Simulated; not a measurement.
BH5SO3: results and run times by method

BH5SO3 has 10 atoms, and is taken here as neutral and with spin multiplicity 1. A run at the CCSD(T)/def2-TZVPP level (236 basis functions) needed 2.3 min, on 4 threads of an Arm Neoverse V2. Every run below took under five minutes.

Neighbour distances: B–O 1.36 to 1.37 Å, S–H 1.34 Å, O–H 0.96 Å. No bond of normal length joins BH3O3 and H2S, which come within 2.43 Å. Single points, computed with an electronic-structure code. Each one ran with 4 threads of an Arm Neoverse V2.

Method      Basis                       Energy (hartree)  Correlation energy (hartree)  HOMO–LUMO gap (eV)  Dipole (D)  Wall time  Notes
BLYP-D4     def2-TZVPP (236 functions)  −651.96937        –                             4.70                –           1.7 s
revPBE-D4   def2-TZVPP (236 functions)  −651.86838        –                             4.97                –           1.6 s
B97M-V      def2-TZVPP (236 functions)  −651.85105        –                             5.56                –           7.5 s
r²SCAN-D4   def2-TZVPP (236 functions)  −651.85779        –                             5.94                3.61        3.7 s      also forces
HSE06-D4    def2-TZVPP (236 functions)  −651.57928        –                             6.29                –           2.6 s
PBE0-D4     def2-TZVPP (236 functions)  −651.59880        –                             7.06                –           2.3 s
r²SCANh-D4  def2-TZVPP (236 functions)  −651.84198        –                             6.66                –           4.1 s
B2PLYP      def2-TZVPP (236 functions)  −651.71683        –                             –                   –           4.4 s      9 frozen orbitals
MP2         def2-QZVPP (448 functions)  −651.12979        −1.09096                      –                   –           17 s       9 frozen orbitals
RPA@PBE     def2-TZVPP (236 functions)  −651.54636        −1.58752                      –                   –           4.4 s      9 frozen orbitals
CCSD(T)     def2-TZVPP (236 functions)  −651.09377        −1.07875                      –                   –           2.3 min    9 frozen orbitals

With matching settings and hardware, B2PLYP/def2-TZVPP took about 2.6 times as long as BLYP-D4/def2-TZVPP, RPA@PBE/def2-TZVPP about 2.6 times and CCSD(T)/def2-TZVPP about 81 times. No ratio to BLYP-D4/def2-TZVPP is drawn for r²SCAN-D4/def2-TZVPP or MP2/def2-QZVPP, since the runs differ in settings.

The CCSD(T)/def2-TZVPP run was launched with:
    dft run in.yaml --threads 4 --pin off --events-out ev --progress --plain --max-ram 10444MiB

Times are wall-clock times, each measured once on a host shared with other jobs, which makes it rough. The program was a development build of December 2026, and later builds may differ in speed. Unless noted, its times include a search for a lower state from other starts. Results belong to these settings; their convergence is not shown here.
